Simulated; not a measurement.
# How long does PBE0 take for Ge3Cl?

Ge3Cl has 4 atoms, and is taken here with a charge of −1 and with spin multiplicity 1. A run at the PBE0-D4/def2-TZVPD level (208 basis functions) needed 4.0 s, on 4 threads of an Arm Neoverse V2. Every run below took under ten seconds.

Neighbour distances: Ge–Ge 2.41 to 2.68 Å, Ge–Cl 2.47 to 2.48 Å. Single points, computed with an electronic-structure code. Settings: def2-TZVPD (208 functions); no search from other starts. Each one ran with 4 threads of an Arm Neoverse V2.

| Method | Energy (hartree) | HOMO–LUMO gap (eV) | Wall time | Notes |
| --- | --- | --- | --- | --- |
| PBE-D4 | −6690.22550 | 1.01 | 1.9 s | started from an earlier run |
| r²SCAN-D4 | −6691.27467 | 1.18 | 4.8 s | started from an earlier run |
| PBE0-D4 | −6690.40219 | 2.44 | 4.0 s |  |

No ratio to PBE-D4 is drawn for r²SCAN-D4 or PBE0-D4, because of different settings or a start from an earlier run. The highest filled level lies above zero in at least one run, where the extra charge is then held only by the finite basis.

The PBE0-D4 run was launched with `dft run in.yaml --threads 4 --pin off --events-out ev --progress --plain --max-ram 4787MiB`.

Times are wall-clock times, each measured once on a host shared with other jobs, which makes it rough. The program was a development build of December 2026, and later builds may differ in speed. Results belong to these settings; their convergence is not shown here.
